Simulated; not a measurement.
# Timings for SnNH4: PBE, CCSD(T) and more

SnNH4 has 6 atoms, and is taken here with a charge of −1 and with spin multiplicity 1. A run at the CCSD(T)/def2-TZVPPD level (161 basis functions) finished in 28 s, on 2 threads of an Arm Neoverse V2.

Neighbour distances: Sn–N 2.16 Å, Sn–H 1.80 to 1.82 Å, N–H 1.02 Å. Single points, run with an electronic-structure code. Settings: def2-TZVPPD (161 functions); core potential. Each run used 2 threads of an Arm Neoverse V2.
- PBE-D4: 1.2 s; energy −271.43395 hartree
- r²SCAN-D4: 2.4 s; energy −271.55276 hartree
- B3LYP-D4: 1.6 s; energy −271.59580 hartree
- PBE0-D4: 1.6 s; energy −271.44390 hartree, HOMO–LUMO gap 4.29 eV
- ωB97M-V: 5.5 s; energy −271.42259 hartree
- CCSD(T) (5 frozen orbitals): 28 s; energy −270.75538 hartree, correlation energy −0.60825 hartree

On like hardware and at like settings, r²SCAN-D4 took about 2.0 times as long as PBE-D4, ωB97M-V about 4.6 times and CCSD(T) about 23 times.

The CCSD(T) run was launched with `dft run in.yaml --threads 2 --pin off --events-out ev --progress --plain --max-ram 4352MiB`.

Times are wall-clock times, each measured once on a shared host, where other jobs can slow it. The times of the program are those of a development build of December 2026. Unless noted, its times include a search for a lower state from other starts. The results hold for the settings shown, and need not be converged.
